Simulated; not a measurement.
# The cost of calculations on La2O

The system is a crystal of composition La2O. A run at the r²SCAN level (6 atoms, 8×8×8 k mesh) finished in 28 s, on 1 thread of an Intel Xeon 6975P-C (Granite Rapids). Every run below took under five minutes.

Cell: 6 atoms, space group I4_1/amd, edges of 6.692 Å, angles of 135.3°, 135.3° and 65.1°, 24.36 Å³ per atom. Single points with forces and stress, computed with an electronic-structure code. Settings: an 8×8×8 k mesh; no spin polarisation. Each one ran with 1 thread of an Intel Xeon 6975P-C (Granite Rapids).

| Method | Basis | Gap (eV) | Pressure (GPa) | Largest force (eV/Å) | Wall time | Notes |
| --- | --- | --- | --- | --- | --- | --- |
| PBE | PAW, 420 eV | none | 0.0 | 0.000 | 67 s | also bands on a path, DOS, Bader charges, populations and fields on a grid |
| r²SCAN | PAW, 500 eV | none | −0.1 | 0.087 | 28 s |  |

No ratio is drawn from the two times, since the runs differ in settings.

The r²SCAN run was launched with `dft run input.yaml --threads 1 --pin off --max-ram 2560MiB --backend cpu --events-out ev --progress --plain --runs-dir out`.

Each time is the wall time of a single run on a shared host, where other jobs can slow it. The program was a development build of December 2026, and later builds may differ in speed. The results hold for the settings shown, and need not be converged.
